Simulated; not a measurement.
# What HF and r²SCAN cost for C4H10B2

C4H10B2 (SMILES BCBC(=C)C) has 16 atoms, and is taken here as neutral and with spin multiplicity 1. A run at the r²SCAN-D4/def2-SVP level (134 basis functions) needed 1.3 s, on 4 threads of an Arm Neoverse V2. Every run below took under ten seconds.

Neighbour distances: C–C 1.33 to 1.51 Å, B–C 1.56 to 1.58 Å, C–H 1.08 to 1.09 Å, B–H 1.17 Å. Single points, computed with an electronic-structure code. Each run used 4 threads of an Arm Neoverse V2.

| Method | Basis | Energy (hartree) | Wall time | Notes |
| --- | --- | --- | --- | --- |
| r²SCAN-D4 | def2-SVP (134 functions) | −207.79772 | 1.3 s | no search from other starts |
| HF | STO-3G (40 functions) | −204.14711 | 0.12 s |  |

No cost ratio is given, since the runs differ in settings.

The r²SCAN-D4/def2-SVP run was launched with `dft run input.yaml --threads 4 --pin off --max-ram 7830MiB --events-out events.jsonl --progress --plain --runs-dir runs`.

Each time is the wall time of a single run on a host shared with other jobs, which makes it rough. The program was a development build of December 2026, and later builds may differ in speed. Unless noted, its times include a search for a lower state from other starts. The results hold for the settings shown, and need not be converged.
